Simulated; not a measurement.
How long does HSE06 take for BeGa47N48?

The system is a supercell of composition BeGa47N48 with a charge of +1 per cell. A run at the HSE06 level (96 atoms, 1×1×1 shifted k mesh) took 56 s, on one NVIDIA GB300 GPU and 8 threads of an Arm Neoverse V2. Every run below took under a minute.

Cell: 96 atoms, edges of 9.548, 11.025 and 10.371 Å, angles of 90°, 11.37 Å³ per atom. Single points with forces, populations and analysis of states, run with an electronic-structure code. Settings: a 1×1×1 shifted k mesh; no spin polarisation; symmetry off. Each one ran with one NVIDIA GB300 GPU and 8 threads of an Arm Neoverse V2.

Method  Basis        Gap (eV)  Largest force (eV/Å)  Wall time
r²SCAN  PAW, 500 eV  0.11      0.131                 6.8 s
HSE06   PAW, 420 eV  0.33      0.152                 56 s

No ratio is drawn from the two times, since the runs differ in settings. At one k point in this cell, the results of HSE06 may be off.

The HSE06 run was launched with:
    dft run in.yaml --threads 8 --pin off --max-ram 118750MiB --runs-dir r --events-out ev --progress --plain --backend cuda --devices 0,

Times are wall-clock times, each measured once on a shared host, where other jobs can slow it. Other jobs may have used the GPU too. The times of the program are those of a development build of December 2026. Gaps lie between the cell's highest filled and lowest empty level on the k mesh. Results belong to these settings; their convergence is not shown here.
